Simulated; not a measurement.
# CuBiO4 at 2 levels of theory: results, times and hardware

The system is a crystal of composition CuBiO4. A run at the r²SCAN level (6 atoms, 8×8×8 k mesh) needed 21 s, on 1 thread of an AMD EPYC 9R45 (Zen 5).

Cell: 6 atoms, space group Immm, edges of 5.245 Å, angles of 112.2°, 110.8° and 105.5°, 18.44 Å³ per atom. Single points with forces and stress, run with an electronic-structure code. Settings: an 8×8×8 k mesh; no spin polarisation. Each one ran with 1 thread of an AMD EPYC 9R45 (Zen 5).

| Method | Basis | Gap (eV) | Pressure (GPa) | Largest force (eV/Å) | Wall time | Notes |
| --- | --- | --- | --- | --- | --- | --- |
| PBE | PAW, 420 eV | 0.46 | 0.0 | 0.001 | 93 s | also bands on a path, DOS, Bader charges, populations and fields on a grid |
| r²SCAN | PAW, 500 eV | 0.71 | −4.1 | 0.448 | 21 s |  |

No ratio is drawn from the two times, since the runs differ in settings.

The r²SCAN run was launched with `dft run input.yaml --threads 1 --pin off --max-ram 2560MiB --backend cpu --events-out ev --progress --plain --runs-dir out`.

Times are wall-clock times, each measured once on a host shared with other jobs, which makes it rough. The program was a development build of December 2026, and later builds may differ in speed. Gaps are read on the k mesh, which can miss the band edges. The results hold for the settings shown, and need not be converged.
